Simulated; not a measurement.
# The cost of calculations on C5H3BClN

C5H3BClN (SMILES N#CC1=CC=CB1Cl) has 11 atoms, and is taken here as neutral and with spin multiplicity 3, which need not be its ground state. A run at the PBE0/def2-SVPD level (191 basis functions) took 8.4 s, on 2 threads of an Intel Xeon 6975P-C (Granite Rapids). Every run below took under ten seconds.

Neighbour distances include: B–Cl 1.73 Å, C–N 1.17 Å, C–C 1.35 to 1.50 Å, B–C 1.57 to 1.60 Å. Single point, computed with an electronic-structure code. Settings: def2-SVPD (191 functions); unrestricted. PBE0 took 8.4 s on 2 threads of an Intel Xeon 6975P-C (Granite Rapids). Result: energy −731.26461 hartree.

Another geometry was used too. Neighbour distances include: B–Cl 1.67 Å, C–N 1.15 Å, C–C 1.34 to 1.47 Å, B–C 1.58 to 1.60 Å. Single point, computed with an electronic-structure code. Settings: def2-SVP (131 functions); unrestricted; no search from other starts. r²SCAN-D4 took 2.9 s on 2 threads of an Intel Xeon 6975P-C (Granite Rapids). Result: energy −731.53934 hartree.

The PBE0/def2-SVPD run was launched with `dft run input.yaml --threads 2 --pin off --max-ram 5220MiB --events-out events.jsonl --progress --plain --runs-dir runs`.

Each time is the wall time of a single run on a host shared with other jobs, which makes it rough. The program was a development build of December 2026, and later builds may differ in speed. Unless noted, its times include a search for a lower state from other starts. The results hold for the settings shown, and need not be converged.
